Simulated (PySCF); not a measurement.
C5H8BNO2S: results and run times by method

C5H8BNO2S (SMILES CCc1ncsc1B(O)O) has 18 atoms, and is taken here as neutral and with spin multiplicity 1. A run at the B3LYP/def2-SVP level (184 basis functions) finished in 11 s in PySCF, on 1 thread of an AMD EPYC 7R13 (Zen 3). Every run below took under a minute.

Neighbour distances include: C–S 1.73 to 1.75 Å, C–N 1.28 to 1.36 Å, B–O 1.35 to 1.36 Å, C–C 1.37 to 1.53 Å. NMR calculation, run with PySCF 2.14.0 (with in-house routines). Settings: 6-31G* (160 functions); density fitting. mPW1PW91 took 20 s on 1 thread of an AMD EPYC 7R13 (Zen 3). Result: mean C shielding 100.4 ppm, mean H shielding 29.05 ppm, HOMO–LUMO gap 5.93 eV.

The geometry is the same as above. Single point, run with PySCF 2.14.0 (with in-house routines). Settings: def2-SVP (184 functions); density fitting. B3LYP took 11 s on 1 thread of an AMD EPYC 7R13 (Zen 3). Result: energy −823.29138 hartree, HOMO–LUMO gap 5.54 eV, dipole 1.94 D.

Each time is the wall time of a single run on a shared host, where other jobs can slow it. The results hold for the settings shown, and need not be converged.
